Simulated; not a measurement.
# C2H11GeNSi2: results and run times by method

C2H11GeNSi2 (SMILES C=C[SiH2]N[SiH2][GeH3]) has 17 atoms, and is taken here as neutral and with spin multiplicity 1. A run at the CCSD(T)/def2-SVP level (165 basis functions) needed 1.7 min, on 2 threads of an Arm Neoverse V2. Every run below took under five minutes.

Neighbour distances include: Ge–Si 2.40 Å, Si–N 1.75 Å, Si–C 1.87 Å, C–C 1.34 Å. Single points, computed with an electronic-structure code. Each run used 2 threads of an Arm Neoverse V2.
- MP2 (def2-TZVPP, 379 functions; 22 frozen orbitals): 28 s; energy −2790.97904 hartree, correlation energy −1.05078 hartree
- CCSD(T) (def2-SVP, 165 functions; 22 frozen orbitals): 1.7 min; energy −2790.27721 hartree, correlation energy −0.97568 hartree

No ratio is drawn from the two times, since the runs differ in settings.

Another geometry was used too. Neighbour distances include: Ge–Si 2.32 Å, Si–N 1.73 to 1.74 Å, Si–C 1.88 Å, C–C 1.32 Å. Single point, run with an electronic-structure code. Settings: def2-SVP (165 functions); no search from other starts. r²SCAN-D4 took 5.4 s on 2 threads of an Arm Neoverse V2. Result: energy −2792.89639 hartree, HOMO–LUMO gap 5.07 eV.

The CCSD(T)/def2-SVP run was launched with `dft run input.yaml --threads 2 --pin off --max-ram 5220MiB --events-out events.jsonl --progress --plain --runs-dir runs`.

Each time is the wall time of a single run on a shared host, where other jobs can slow it. The program was a development build of December 2026, and later builds may differ in speed. Unless noted, its times include a search for a lower state from other starts. Results belong to these settings; their convergence is not shown here.
